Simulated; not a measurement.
# The cost of calculations on Ti16BSi32

The system is a supercell of composition Ti16BSi32. A run at the r²SCAN level (49 atoms, 2×2×2 k mesh) took 18 s, on 8 threads of an Intel Xeon Platinum 8488C (Sapphire Rapids). Every run below took under a minute.

Cell: 49 atoms, edges of 9.568, 9.568 and 9.814 Å, angles of 104.3°, 104.3° and 119.7°, 13.89 Å³ per atom. Single points with forces, run with an electronic-structure code. Settings: a 2×2×2 k mesh; no spin polarisation. Each one ran with 8 threads of an Intel Xeon Platinum 8488C (Sapphire Rapids).
- LDA (plane waves to 420 eV with PAW (an earlier set)): 9.5 s; no gap, largest force 0.081 eV/Å
- PBEsol (plane waves to 420 eV with PAW (an earlier set)): 6.5 s; no gap, largest force 0.041 eV/Å
- r²SCAN (plane waves to 500 eV with PAW (an earlier set)): 18 s; no gap, largest force 0.097 eV/Å

No ratio to LDA is drawn for r²SCAN, since the runs differ in settings.

The r²SCAN run was launched with `dft run input.yaml --threads 8 --pin off --max-ram 18841MiB --backend cpu --events-out ev --progress --plain --runs-dir out`.

Times are wall-clock times, each measured once on a host shared with other jobs, which makes it rough. The times of the program are those of a development build of December 2026. The results hold for the settings shown, and need not be converged.
